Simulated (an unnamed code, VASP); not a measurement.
# How long does r²SCAN take for SrSn2As2?

The system is a crystal of composition SrSn2As2. A relaxation of cell and atoms at the r²SCAN+rVV10 level (5 atoms, 8×8×8 k mesh) finished in 77 s in the unnamed code, on 2 threads of an Arm Neoverse V2.

Starting cell: 5 atoms, space group I4/mmm, edges of 7.722 Å, angles of 147.5°, 147.5° and 46.7°, 26.51 Å³ per atom. Relaxation of cell and atoms, run with the unnamed code. Settings: plane waves to 500 eV with PAW; an 8×8×8 k mesh; no spin polarisation. r²SCAN+rVV10 took 77 s on 2 threads of an Arm Neoverse V2. Result: relaxed volume 26.95 Å³/atom, no gap.

The cell is the same as at the start above. Single point with forces and stress, run with VASP 6.6.1. Settings: plane waves to 500 eV with PAW (As, Sn_d, Sr_sv); a 6×6×6 k mesh; no spin polarisation; PBEsol. Result: no gap, pressure 0.2 GPa, largest force 0.053 eV/Å.

The r²SCAN+rVV10 run was launched with `dft run input.yaml --threads 2 --pin off --max-ram 2211MiB --backend cpu --events-out ev --progress --plain --runs-dir out`.

Each time is the wall time of a single run on a host shared with other jobs, which makes it rough. The times of the unnamed code are those of a development build of December 2026. The results hold for the settings shown, and need not be converged.
